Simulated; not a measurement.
# How long does CCSD(T) take for C2H5AlCl2?

C2H5AlCl2 (SMILES [CH3][Al-]1([Cl])[CH2][Cl+]1) has 10 atoms, and is taken here as neutral and with spin multiplicity 1. A run at the CCSD(T)/def2-SVP level (107 basis functions) needed 5.1 s, on 2 threads of an Intel Xeon 6975P-C (Granite Rapids). Every run below took under ten seconds.

Neighbour distances: Al–Cl 2.12 to 2.49 Å, C–Cl 1.90 Å, Al–C 1.94 to 1.96 Å, C–H 1.10 Å. Single points, run with an electronic-structure code. Each one ran with 2 threads of an Intel Xeon 6975P-C (Granite Rapids).

| Method | Basis | Energy (hartree) | Correlation energy (hartree) | Wall time | Notes |
| --- | --- | --- | --- | --- | --- |
| MP2 | def2-TZVPP (258 functions) | −1240.52086 | −0.80430 | 4.8 s | 17 frozen orbitals |
| CCSD(T) | def2-SVP (107 functions) | −1239.91455 | −0.68588 | 5.1 s | 17 frozen orbitals |

No cost ratio is given, since the runs differ in settings.

Another geometry was used too. Neighbour distances: Al–Cl 2.03 to 2.32 Å, C–Cl 1.84 Å, Al–C 1.98 to 2.02 Å, C–H 1.09 Å. Single point, run with an electronic-structure code. Settings: def2-SVP (107 functions); no search from other starts. r²SCAN-D4 took 1.3 s on 2 threads of an Intel Xeon 6975P-C (Granite Rapids). Result: energy −1241.57513 hartree, HOMO–LUMO gap 6.09 eV.

The CCSD(T)/def2-SVP run was launched with `dft run input.yaml --threads 2 --pin off --max-ram 5220MiB --events-out events.jsonl --progress --plain --runs-dir runs`.

Times are wall-clock times, each measured once on a host shared with other jobs, which makes it rough. The program was a development build of December 2026, and later builds may differ in speed. Unless noted, its times include a search for a lower state from other starts. Results belong to these settings; their convergence is not shown here.
